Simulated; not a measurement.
# What r²SCAN and CCSD(T) cost for C2H6ClF3Si2

C2H6ClF3Si2 (SMILES FC(F)(F)[SiH](Cl)C[SiH3]) has 14 atoms, and is taken here as neutral and with spin multiplicity 1. A run at the CCSD(T)/def2-SVP level (154 basis functions) took 77 s, on 4 threads of an Arm Neoverse N1.

Neighbour distances include: Si–Cl 2.07 Å, Si–C 1.86 to 1.93 Å, C–F 1.34 to 1.36 Å, Si–H 1.48 to 1.49 Å. Single points, run with an electronic-structure code. Hardware for each run: 4 threads of an Arm Neoverse N1.

| Method | Basis | Energy (hartree) | Correlation energy (hartree) | HOMO–LUMO gap (eV) | Dipole (D) | Wall time | Notes |
| --- | --- | --- | --- | --- | --- | --- | --- |
| PBE0 | def2-SVPD (232 functions) | −1417.25110 | – | 8.89 | 2.75 | 16 s | also forces |
| MP2 | def2-TZVPP (365 functions) | −1416.68976 | −1.50974 | – | – | 19 s | 20 frozen orbitals |
| CCSD(T) | def2-SVP (154 functions) | −1415.59587 | −1.24506 | – | – | 77 s | 20 frozen orbitals |

No ratio to PBE0/def2-SVPD is drawn for MP2/def2-TZVPP or CCSD(T)/def2-SVP, since the runs differ in settings.

Another geometry was used too. Neighbour distances include: Si–Cl 2.00 Å, Si–C 1.88 to 1.96 Å, C–F 1.35 Å, Si–H 1.46 Å. Single point, run with an electronic-structure code. Settings: def2-SVP (154 functions); no search from other starts. r²SCAN-D4 took 4.2 s on 4 threads of an Arm Neoverse N1. Result: energy −1417.73308 hartree.

The CCSD(T)/def2-SVP run was launched with `dft run input.yaml --threads 4 --pin off --max-ram 7830MiB --events-out events.jsonl --progress --plain --runs-dir runs`.

Times are wall-clock times, each measured once on a host shared with other jobs, which makes it rough. The times of the program are those of a development build of December 2026. Unless noted, its times include a search for a lower state from other starts. Results belong to these settings; their convergence is not shown here.
